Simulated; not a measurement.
# How long does PBE0 take for CH2AlClSi?

CH2AlClSi (SMILES C#[Si][AlH][Cl]) has 6 atoms, and is taken here as neutral and with spin multiplicity 1. A geometry optimisation at the PBE0-D4/def2-TZVP level (154 basis functions) took 99 s, on 2 threads of an Arm Neoverse V2.

Neighbour distances include: Al–Cl 2.04 Å, Al–Si 2.38 Å, Si–C 1.70 Å, Al–H 1.57 Å. Single points, run with an electronic-structure code. Hardware for each run: 1 thread of an Intel Xeon Platinum 8488C (Sapphire Rapids).

| Method | Basis | Energy (hartree) | Wall time | Notes |
| --- | --- | --- | --- | --- |
| r²SCAN-D4 | def2-SVP (78 functions) | −1030.91100 | 1.3 s | no search from other starts |
| HF | STO-3G (34 functions) | −1017.62578 | 0.18 s |  |

No ratio is drawn from the two times, since the runs differ in settings.

Neighbour distances at the start include: Al–Cl 2.04 Å, Al–Si 2.39 Å, Si–C 1.71 Å, Al–H 1.57 Å. Geometry optimisation, run with an electronic-structure code. Settings: def2-TZVP (154 functions). PBE0-D4 took 99 s on 2 threads of an Arm Neoverse V2. Result: energy −1031.04997 hartree, dipole 1.68 D.

The PBE0-D4/def2-TZVP run was launched with `dft run in.yaml --threads 2 --pin off --events-out ev --progress --plain --max-ram 4352MiB`.

Each time is the wall time of a single run on a host shared with other jobs, which makes it rough. The program was a development build of December 2026, and later builds may differ in speed. Unless noted, its times include a search for a lower state from other starts. The results hold for the settings shown, and need not be converged.
